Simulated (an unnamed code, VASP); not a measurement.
# Ba2ZrS4: PBEsol and r²SCAN

The system is a crystal of composition Ba2ZrS4. A relaxation of cell and atoms at the r²SCAN+rVV10 level (7 atoms, 6×6×6 k mesh) needed 2.1 min in the unnamed code, on 2 threads of an AMD EPYC 7R13 (Zen 3).

Starting cell: 7 atoms, space group R-3m, edges of 12.546 Å, angles of 19.1°, 26.53 Å³ per atom. Relaxation of cell and atoms, computed with the unnamed code. Settings: plane waves to 500 eV with PAW; a 6×6×6 k mesh; no spin polarisation. r²SCAN+rVV10 took 2.1 min on 2 threads of an AMD EPYC 7R13 (Zen 3). Result: relaxed volume 27.69 Å³/atom, no gap.

Another cell: 14 atoms, space group P-1, edges of 11.450, 11.511 and 21.529 Å, angles of 23.9°, 24.1° and 19.7°, 25.62 Å³ per atom. Single point with forces and stress, run with VASP 6.6.1. Settings: plane waves to 500 eV with PAW (Ba_sv, S, Zr_sv); a 6×6×4 k mesh; no spin polarisation; PBEsol. Result: no gap, pressure 0.7 GPa, largest force 0.187 eV/Å.

The r²SCAN+rVV10 run was launched with `dft run input.yaml --threads 2 --pin off --max-ram 29491MiB --backend cpu --events-out ev --progress --plain --runs-dir out`.

Each time is the wall time of a single run on a shared host, where other jobs can slow it. The times of the unnamed code are those of a development build of December 2026. The results hold for the settings shown, and need not be converged.
